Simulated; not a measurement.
# What BLYP and RPA@PBE cost for Cr2

Cr2 (SMILES [Cr][Cr]) has 2 atoms, and is taken here as neutral and with spin multiplicity 1. A run at the RPA@PBE/def2-TZVPP level (128 basis functions) finished in 11 s, on 2 threads of an AMD EPYC 7R13 (Zen 3). Every run below took under five minutes.

Neighbour distances: Cr–Cr 1.54 Å. Single points, run with an electronic-structure code. Each one ran with 2 threads of an AMD EPYC 7R13 (Zen 3).

| Method | Basis | Energy (hartree) | Correlation energy (hartree) | HOMO–LUMO gap (eV) | Dipole (D) | Wall time | Notes |
| --- | --- | --- | --- | --- | --- | --- | --- |
| BLYP-D4 | def2-TZVPP (128 functions) | −2088.99600 | – | 1.92 | – | 2.9 s |  |
| revPBE-D4 | def2-TZVPP (128 functions) | −2088.69664 | – | 1.97 | – | 2.6 s |  |
| B97M-V | def2-TZVPP (128 functions) | −2088.31457 | – | 1.94 | – | 9.5 s |  |
| r²SCAN-D4 | def2-TZVPP (128 functions) | −2088.78424 | – | 2.18 | 0.00 | 6.5 s | also forces |
| HF | ANO-RCC-VTZP (118 functions) | −2098.75233 | – | – | 0.35 | 2.1 min | also forces |
| HSE06-D4 | def2-TZVPP (128 functions) | −2088.32177 | – | 2.40 | – | 9.0 s |  |
| PBE0-D4 | def2-TZVPP (128 functions) | −2088.33446 | – | 3.10 | – | 7.5 s |  |
| r²SCANh-D4 | def2-TZVPP (128 functions) | −2088.71116 | – | 2.62 | – | 9.0 s |  |
| PBE-QIDH | def2-TZVPP (128 functions) | −2088.16611 | – | – | – | 12 s | 10 frozen orbitals |
| RPA@PBE | def2-TZVPP (128 functions) | −2087.87256 | −1.97302 | – | – | 11 s | 10 frozen orbitals |

On like hardware and at like settings, B97M-V/def2-TZVPP took about 3.3 times as long as BLYP-D4/def2-TZVPP, and PBE0-D4/def2-TZVPP about 2.6 times. No ratio to BLYP-D4/def2-TZVPP is drawn for r²SCAN-D4/def2-TZVPP, PBE-QIDH/def2-TZVPP or RPA@PBE/def2-TZVPP, because of different settings or possibly different loads on the hosts.

The RPA@PBE/def2-TZVPP run was launched with `dft run in.yaml --threads 2 --pin off --events-out ev --progress --plain --max-ram 32768MiB --backend cpu`.

Times are wall-clock times, each measured once on a host shared with other jobs, which makes it rough. The times of the program are those of a development build of December 2026. Unless noted, its times include a search for a lower state from other starts. Results belong to these settings; their convergence is not shown here.
